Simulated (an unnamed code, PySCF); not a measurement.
# How long does PBE0 take for C5H4F2N2?

C5H4F2N2 (SMILES FC(F)c1ccnnc1) has 13 atoms, and is taken here as neutral and with spin multiplicity 1. An NMR calculation at the PBE0/pcSseg-1 level (173 basis functions) needed 15 s in PySCF, on 1 thread of an Arm Neoverse V2.

Neighbour distances include: C–F 1.35 Å, N–N 1.30 Å, C–N 1.32 Å, C–C 1.38 to 1.51 Å. Single points, computed with the unnamed code. Each one ran with 4 threads of an Arm Neoverse V1.
- r²SCAN-D4 (def2-SVP, 146 functions; no search from other starts): energy −501.44651 hartree
- HF (STO-3G, 49 functions): energy −492.84084 hartree

Another geometry was used too. Neighbour distances include: C–F 1.35 to 1.36 Å, N–N 1.30 Å, C–N 1.32 Å, C–C 1.38 to 1.51 Å. NMR calculation, computed with PySCF 2.14.0 (with in-house routines). Settings: pcSseg-1 (173 functions); density fitting. PBE0 took 15 s on 1 thread of an Arm Neoverse V2. Result: mean C shielding 48.5 ppm, mean H shielding 23.19 ppm, HOMO–LUMO gap 5.01 eV.

The r²SCAN-D4/def2-SVP run was launched with `dft run input.yaml --threads 4 --pin off --max-ram 7830MiB --events-out events.jsonl --progress --plain --runs-dir runs`.

Times are wall-clock times, each measured once on a host shared with other jobs, which makes it rough. Results belong to these settings; their convergence is not shown here.
